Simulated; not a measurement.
# CH7AlOSSi at 8 levels of theory: results, times and hardware

CH7AlOSSi has 12 atoms, and is taken here as neutral and with spin multiplicity 1. A run at the CCSD(T)/def2-TZVPP level (286 basis functions) finished in 3.7 min, on 4 threads of an Arm Neoverse V2. Every run below took under five minutes.

Neighbour distances include: Si–S 2.27 Å, Al–S 2.63 Å, Al–Si 2.38 Å, Al–O 1.70 Å. Single points, computed with an electronic-structure code. Hardware for each run: 4 threads of an Arm Neoverse V2.

| Method | Basis | Energy (hartree) | Correlation energy (hartree) | HOMO–LUMO gap (eV) | Dipole (D) | Wall time | Notes |
| --- | --- | --- | --- | --- | --- | --- | --- |
| PBE-D4 | def2-TZVPP (286 functions) | −1047.23755 | – | 4.54 | 1.72 | 3.3 s | also forces |
| r²SCAN-D4 | def2-TZVPP (286 functions) | −1047.68885 | – | 5.01 | 1.77 | 7.0 s | also forces |
| B3LYP-D4 | def2-TZVPP (286 functions) | −1047.91029 | – | 6.01 | 1.72 | 7.0 s | also forces |
| PBE0-D4 | def2-TZVPP (286 functions) | −1047.32983 | – | 6.39 | – | 4.2 s |  |
| ωB97X-V | def2-TZVPP (286 functions) | −1047.64348 | – | 10.53 | – | 11 s |  |
| B2PLYP | def2-TZVPP (286 functions) | −1047.37150 | – | – | – | 7.5 s | 17 frozen orbitals |
| MP2 | def2-QZVPP (534 functions) | −1046.25732 | −0.86851 | – | – | 30 s | 17 frozen orbitals |
| CCSD(T) | def2-TZVPP (286 functions) | −1046.25313 | −0.89712 | – | – | 3.7 min | 17 frozen orbitals |

At the same numerical settings on the same kind of machine, r²SCAN-D4/def2-TZVPP took about 2.1 times as long as PBE-D4/def2-TZVPP, and B3LYP-D4/def2-TZVPP about 2.1 times. No ratio to PBE-D4/def2-TZVPP is drawn for the other higher levels, since the runs differ in settings.

The CCSD(T)/def2-TZVPP run was launched with `dft run in.yaml --threads 4 --pin off --events-out ev --progress --plain --max-ram 10444MiB`.

Times are wall-clock times, each measured once on a shared host, where other jobs can slow it. The times of the program are those of a development build of December 2026. Unless noted, its times include a search for a lower state from other starts. Results belong to these settings; their convergence is not shown here.
